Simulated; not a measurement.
# CH4Cu3: results and run times by method

CH4Cu3 has 8 atoms, and is taken here with a charge of +1 and with spin multiplicity 1. A geometry optimisation at the PBE0-D4/def2-TZVPP level (279 basis functions) took 59 s, on 4 threads of an Intel Xeon 6975P-C (Granite Rapids).

Neighbour distances at the start: Cu–Cu 2.29 to 2.35 Å, Cu–C 2.22 Å, Cu–H 1.90 Å, C–H 1.10 to 1.13 Å. Geometry optimisations, run with an electronic-structure code.

| Method | Basis | Energy (hartree) | Wall time | Hardware |
| --- | --- | --- | --- | --- |
| LDA | def2-SVP (127 functions) | −4952.44134 | 19 s | 4 threads, Intel Xeon Platinum 8259CL (Cascade Lake) |
| HF | def2-SVP (127 functions) | −4956.11890 | 28 s | 4 threads, Intel Xeon Platinum 8259CL (Cascade Lake) |
| PBE0-D4 | def2-TZVPP (279 functions) | −4961.13182 | 59 s | 4 threads, Intel Xeon 6975P-C (Granite Rapids) |

No ratio to LDA/def2-SVP is drawn for PBE0-D4/def2-TZVPP, since the runs differ in hardware and settings.

The PBE0-D4/def2-TZVPP run was launched with `dft run input.yaml --threads 4 --pin off --max-ram 10240MiB --backend cpu --events-out ev --progress --plain --runs-dir out`.

Times are wall-clock times, each measured once on a shared host, where other jobs can slow it. The program was a development build of December 2026, and later builds may differ in speed. Unless noted, its times include a search for a lower state from other starts. The results hold for the settings shown, and need not be converged.
